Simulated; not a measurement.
RuF: results and run times by method

RuF has 2 atoms, and is taken here with a charge of +1 and with spin multiplicity 3, which need not be its ground state. A run at the CCSDT(Q)/def2-TZVPP level (87 basis functions) took 99 s, on one NVIDIA H100 GPU and 2 threads of an AMD EPYC 7R13 (Zen 3). Every run below took under five minutes.

Neighbour distances: Ru–F 1.90 Å. Single points, computed with an electronic-structure code. Settings: core potential.

Method    Basis                      Energy (hartree)  Correlation energy (hartree)  Wall time  Hardware                                            Notes
PBE       def2-TZVPP (87 functions)  −194.32602        –                             35 s       1 thread, AMD EPYC 7R13 (Zen 3)                     unrestricted
r²SCAN    def2-TZVPP (87 functions)  −194.39383        –                             1.8 min    1 thread, AMD EPYC 7R13 (Zen 3)                     unrestricted
HF        def2-TZVPP (87 functions)  −193.31023        –                             17 s       1 thread, AMD EPYC 7R13 (Zen 3)                     unrestricted
B3LYP     def2-TZVPP (87 functions)  −194.42786        –                             51 s       1 thread, AMD EPYC 7R13 (Zen 3)                     unrestricted
PBE0      def2-TZVPP (87 functions)  −194.28804        –                             38 s       1 thread, AMD EPYC 7R13 (Zen 3)                     unrestricted
ωB97M-V   def2-TZVPP (87 functions)  −194.28434        –                             64 s       1 thread, AMD EPYC 7R13 (Zen 3)                     unrestricted
B2PLYP    def2-TZVPP (87 functions)  −194.16119        –                             42 s       1 thread, AMD EPYC 7R13 (Zen 3)                     5 frozen orbitals; unrestricted
RPA@PBE   def2-TZVPP (87 functions)  −193.95279        −0.71206                      52 s       1 thread, AMD EPYC 7R13 (Zen 3)                     5 frozen orbitals; unrestricted
CCSD(T)   def2-SVP (45 functions)    −193.47016        −0.33420                      2.3 min    1 thread, AMD EPYC                                  5 frozen orbitals; restricted open-shell; also forces
CCSDT(Q)  def2-TZVPP (87 functions)  −193.75393        −0.46271                      99 s       1 × NVIDIA H100 + 2 threads, AMD EPYC 7R13 (Zen 3)  5 frozen orbitals; restricted open-shell

No ratio to PBE/def2-TZVPP is drawn for the higher levels, because of different hardware or settings or searches for a lower state. ⟨S²⟩ of the unrestricted determinant reaches 2.89, against 2.00 for a pure spin state. The T1 diagnostic reaches 0.064, so coupled cluster is less dependable here than usual.

Another geometry was used too. Neighbour distances: Ru–F 1.74 Å. Single points, computed with an electronic-structure code. Settings: def2-SVP (45 functions); unrestricted; core potential. Hardware for each run: 1 thread of an Arm Neoverse V1.

Method  Energy (hartree)  Correlation energy (hartree)  Wall time  Notes
PBE     −194.17683        –                             26 s
MP2     −193.59400        −0.44565                      6.0 s      no frozen orbitals

No ratio is drawn from the two times, because of searches for a lower state. ⟨S²⟩ of the unrestricted determinant reaches 2.77, against 2.00 for a pure spin state.

The CCSDT(Q)/def2-TZVPP run was launched with:
    dft run in.yaml --threads 2 --pin off --events-out ev --progress --plain --max-ram 24576MiB --backend cuda --devices 0, --max-vram 18GiB

Each time is the wall time of a single run on a host shared with other jobs, which makes it rough. Other jobs may have used the GPU too. The program was a development build of December 2026, and later builds may differ in speed. Unless noted, its times include a search for a lower state from other starts. The results hold for the settings shown, and need not be converged.
